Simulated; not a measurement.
# Timings for C6H4Cl2: r²SCAN, CCSD(T) and more

C6H4Cl2 (SMILES C=C1C(=C)C(Cl)=C1Cl) has 12 atoms, and is taken here as neutral and with spin multiplicity 1. A run at the CCSD(T)/def2-SVP level (140 basis functions) finished in 28 s, on 4 threads of an Arm Neoverse V1. Every run below took under a minute.

Neighbour distances: C–Cl 1.69 Å, C–C 1.34 to 1.51 Å, C–H 1.09 Å. Single points, run with an electronic-structure code. Hardware for each run: 4 threads of an Arm Neoverse V1.

| Method | Basis | Energy (hartree) | Correlation energy (hartree) | Wall time | Notes |
| --- | --- | --- | --- | --- | --- |
| MP2 | def2-TZVPP (326 functions) | −1149.85301 | −1.31470 | 11 s | 16 frozen orbitals |
| CCSD(T) | def2-SVP (140 functions) | −1149.11070 | −1.14624 | 28 s | 16 frozen orbitals |

No ratio is drawn from the two times, since the runs differ in settings.

Another geometry was used too. Neighbour distances: C–Cl 1.69 Å, C–C 1.32 to 1.50 Å, C–H 1.08 Å. Single point, computed with an electronic-structure code. Settings: def2-SVP (140 functions); no search from other starts. r²SCAN-D4 took 2.3 s on 4 threads of an Arm Neoverse V1. Result: energy −1150.69930 hartree.

The CCSD(T)/def2-SVP run was launched with `dft run input.yaml --threads 4 --pin off --max-ram 7830MiB --events-out events.jsonl --progress --plain --runs-dir runs`.

Times are wall-clock times, each measured once on a host shared with other jobs, which makes it rough. The times of the program are those of a development build of December 2026. Unless noted, its times include a search for a lower state from other starts. Results belong to these settings; their convergence is not shown here.
